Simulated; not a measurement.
# What r²SCAN and CCSD(T) cost for C4H7N3S

C4H7N3S (SMILES CCSc1nc[nH]n1) has 15 atoms, and is taken here as neutral and with spin multiplicity 1. A run at the CCSD(T)/def2-SVP level (151 basis functions) finished in 28 s, on 4 threads of an Intel Xeon Platinum 8259CL (Cascade Lake). Every run below took under a minute.

Neighbour distances include: C–S 1.76 to 1.84 Å, N–N 1.35 Å, C–N 1.32 to 1.37 Å, C–C 1.52 Å. Single points, computed with an electronic-structure code. Each run used 4 threads of an Intel Xeon Platinum 8259CL (Cascade Lake).

| Method | Basis | Energy (hartree) | Correlation energy (hartree) | Wall time | Notes |
| --- | --- | --- | --- | --- | --- |
| MP2 | def2-TZVPP (357 functions) | −717.97112 | −1.43841 | 11 s | 12 frozen orbitals |
| CCSD(T) | def2-SVP (151 functions) | −717.29478 | −1.26464 | 28 s | 12 frozen orbitals |

No cost ratio is given, since the runs differ in settings.

Another geometry was used too. Neighbour distances include: C–S 1.73 to 1.83 Å, N–N 1.35 Å, C–N 1.31 to 1.36 Å, C–C 1.52 Å. Single point, run with an electronic-structure code. Settings: def2-SVP (151 functions); no search from other starts. r²SCAN-D4 took 1.9 s on 4 threads of an Intel Xeon Platinum 8259CL (Cascade Lake). Result: energy −718.50665 hartree.

The CCSD(T)/def2-SVP run was launched with `dft run input.yaml --threads 4 --pin off --max-ram 7830MiB --events-out events.jsonl --progress --plain --runs-dir runs`.

Times are wall-clock times, each measured once on a host shared with other jobs, which makes it rough. The program was a development build of December 2026, and later builds may differ in speed. Unless noted, its times include a search for a lower state from other starts. The results hold for the settings shown, and need not be converged.
